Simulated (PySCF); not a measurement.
# How long does ωB97X take for C2CeN2?

C2CeN2 has 5 atoms, and is taken here with a charge of +2 and with spin multiplicity 1. A run at the ωB97X level (134 basis functions) needed 7.6 s in PySCF, on 4 threads of an Arm Neoverse V1, building on an earlier run. Every run below took under a minute.

Neighbour distances: Ce–N 3.39 Å, Ce–C 2.21 Å, C–N 1.18 Å. Single points with forces, run with PySCF 2.14.0. Settings: Ce def2-SVP with ECP28, C def2-SVP, N def2-SVP (134 functions); density fitting; started from an earlier run. Each one ran with 4 threads of an Arm Neoverse V1.

| Method | Energy (hartree) | HOMO–LUMO gap (eV) | Wall time |
| --- | --- | --- | --- |
| r²SCAN | −659.75666 | 0.63 | 10 s |
| ωB97X | −659.68157 | 8.41 | 7.6 s |

No ratio is drawn from the two times, because of a start from an earlier run.

Another geometry was used too. Neighbour distances: Ce–N 3.37 Å, Ce–C 2.19 Å, C–N 1.18 Å. Single points with forces, computed with PySCF 2.14.0. Settings: Ce lcecp-2-SVP with ECP46, C def2-SVP, N def2-SVP (86 functions); density fitting; started from an earlier run. Hardware for each run: 2 threads of an Arm Neoverse V1.

| Method | Energy (hartree) | HOMO–LUMO gap (eV) | Wall time |
| --- | --- | --- | --- |
| PBE | −223.08204 | 2.35 | 13 s |
| HF | −221.72156 | 10.14 | 2.6 s |

No cost ratio is given, because of a start from an earlier run.

The ωB97X run was launched with `OMP_NUM_THREADS=4 python run.py`.

Each time is the wall time of a single run on a shared host, where other jobs can slow it. Results belong to these settings; their convergence is not shown here.
